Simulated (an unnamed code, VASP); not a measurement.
The cost of calculations on Li4Al4F4

The system is an interface cell of composition Li4Al4F4. A relaxation of the atoms at the r²SCAN+rVV10 level (12 atoms, 14×14×1 k mesh) finished in 6.2 min in the unnamed code, on 4 threads of an AMD EPYC (Zen 3).

Starting cell: 12 atoms, edges of 2.809, 2.809 and 25.939 Å, angles of 90°. Relaxation of the atoms, computed with the unnamed code. Further output: fields on a grid. Settings: plane waves to 500 eV with PAW (an earlier set); a 14×14×1 k mesh; no spin polarisation. r²SCAN+rVV10 took 6.2 min on 4 threads of an AMD EPYC (Zen 3). Result: no gap.

Another structure of this composition, at the start: 12 atoms, edges of 2.763, 2.763 and 25.586 Å, angles of 90°. Relaxation of the atoms, computed with VASP 6.6.1. Settings: plane waves to 650 eV with PAW (Al, F, Li_sv); an 8×8×1 k mesh; no spin polarisation; LDA. Result: no gap.

The r²SCAN+rVV10 run was launched with:
    dft run input.yaml --threads 4 --pin off --max-ram 11264MiB --backend cpu --events-out ev --progress --plain --runs-dir out

Each time is the wall time of a single run on a shared host, where other jobs can slow it. The times of the unnamed code are those of a development build of December 2026. Results belong to these settings; their convergence is not shown here.
